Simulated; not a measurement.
# Timings for CH6F2GeSi: PBE, CCSD(T) and more

CH6F2GeSi (SMILES F[SiH](F)[CH2][GeH3]) has 11 atoms, and is taken here as neutral and with spin multiplicity 1. A run at the CCSD(T)/def2-TZVPP level (267 basis functions) took 7.5 s, on one NVIDIA H100 GPU and 2 threads of an AMD EPYC 7R13 (Zen 3). Every run below took under a minute.

Neighbour distances include: Ge–C 1.97 Å, Si–F 1.59 Å, Si–C 1.84 Å, Ge–H 1.53 to 1.54 Å. Single points, computed with an electronic-structure code.

| Method | Basis | Energy (hartree) | Correlation energy (hartree) | HOMO–LUMO gap (eV) | Dipole (D) | Wall time | Hardware | Notes |
| --- | --- | --- | --- | --- | --- | --- | --- | --- |
| PBE-D4 | def2-TZVPP (267 functions) | −2607.44106 | – | 7.28 | 1.93 | 5.5 s | 2 threads, AMD EPYC 7R13 (Zen 3) | also forces |
| r²SCAN-D4 | def2-TZVPP (267 functions) | −2608.01894 | – | 8.01 | 1.97 | 9.0 s | 2 threads, AMD EPYC 7R13 (Zen 3) | also forces |
| B3LYP-D4 | def2-TZVPP (267 functions) | −2608.24425 | – | 9.02 | 2.02 | 9.5 s | 2 threads, AMD EPYC 7R13 (Zen 3) | also forces |
| PBE0-D4 | def2-TZVPP (267 functions) | −2607.53650 | – | 9.50 | – | 6.5 s | 2 threads, AMD EPYC 7R13 (Zen 3) |  |
| ωB97M-V | def2-TZVPP (267 functions) | −2607.94282 | – | 13.36 | 2.01 | 20 s | 2 threads, AMD EPYC 7R13 (Zen 3) | also forces |
| B2PLYP | def2-TZVPP (267 functions) | −2607.52627 | – | – | – | 10 s | 2 threads, AMD EPYC 7R13 (Zen 3) | 17 frozen orbitals |
| MP2 | def2-QZVPP (510 functions) | −2606.26256 | −1.39088 | – | – | 4.6 s | 1 × NVIDIA H100 + 2 threads, AMD EPYC 7R13 (Zen 3) | 17 frozen orbitals |
| CCSD(T) | def2-TZVPP (267 functions) | −2605.93299 | −1.12460 | – | – | 7.5 s | 1 × NVIDIA H100 + 2 threads, AMD EPYC 7R13 (Zen 3) | 17 frozen orbitals |

On like hardware and at like settings, B2PLYP/def2-TZVPP took about 1.5 times as long as PBE0-D4/def2-TZVPP. No ratio to PBE0-D4/def2-TZVPP is drawn for MP2/def2-QZVPP or CCSD(T)/def2-TZVPP, since the runs differ in hardware or settings.

Neighbour distances at the start include: Ge–C 1.98 Å, Si–F 1.63 to 1.64 Å, Si–C 1.86 Å, Ge–H 1.55 Å. Geometry optimisation, computed with an electronic-structure code. Settings: def2-TZVP (214 functions). PBE0-D4 took 24 s on one NVIDIA H100 GPU and 2 threads of an AMD EPYC 7R13 (Zen 3). Result: energy −2607.53472 hartree, dipole 2.05 D.

The CCSD(T)/def2-TZVPP run was launched with `dft run in.yaml --threads 2 --pin off --events-out ev --progress --plain --max-ram 22528MiB --backend cuda --devices 0, --max-vram 18GiB`.

Each time is the wall time of a single run on a host shared with other jobs, which makes it rough. Other jobs may have used the GPU too. The program was a development build of December 2026, and later builds may differ in speed. Unless noted, its times include a search for a lower state from other starts. The results hold for the settings shown, and need not be converged.
